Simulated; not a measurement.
# What PBE and CCSD(T) cost for Sn5

Sn5 has 5 atoms, and is taken here as neutral and with spin multiplicity 5, which need not be its ground state. A run at the CCSD(T)/def2-SVP level (130 basis functions) finished in 3.9 min, on 4 threads of an Arm Neoverse V2, building on an earlier run.

Neighbour distances: Sn–Sn 2.94 to 3.14 Å. Single points, run with an electronic-structure code. Settings: unrestricted; no search from other starts. Each run used 4 threads of an Arm Neoverse V2.

| Method | Basis | Energy (hartree) | Correlation energy (hartree) | Wall time | Notes |
| --- | --- | --- | --- | --- | --- |
| PBE-D4 | def2-TZVP (250 functions) | −1071.65732 | – | 14 s | core potential; started from an earlier run |
| revPBE-D4 | def2-TZVP (250 functions) | −1071.89976 | – | 14 s | core potential; started from an earlier run |
| r²SCAN-D4 | def2-TZVP (250 functions) | −1072.04226 | – | 51 s | core potential; started from an earlier run |
| HF | STO-3G (135 functions) | −29816.48070 | – | 24 s |  |
| PBE0-D4 | def2-TZVP (250 functions) | −1071.67935 | – | 85 s | core potential; started from an earlier run |
| B2PLYP | def2-TZVP (250 functions) | −1070.59244 | – | 40 s | 20 frozen orbitals; core potential; started from an earlier run |
| MP2 | def2-TZVP (250 functions) | −1068.41072 | −1.55067 | 28 s | 20 frozen orbitals; core potential; started from an earlier run |
| CCSD(T) | def2-SVP (130 functions) | −1067.35874 | −0.52755 | 3.9 min | 20 frozen orbitals; core potential; started from an earlier run |

No ratio to PBE-D4/def2-TZVP is drawn for the higher levels, because of different settings or a start from an earlier run. ⟨S²⟩ of the unrestricted determinant reaches 6.16, against 6.00 for a pure spin state.

The CCSD(T)/def2-SVP run was launched with `dft run in.yaml --threads 4 --pin off --events-out ev --progress --plain --max-ram 4787MiB`.

Each time is the wall time of a single run on a host shared with other jobs, which makes it rough. The program was a development build of December 2026, and later builds may differ in speed. The results hold for the settings shown, and need not be converged.
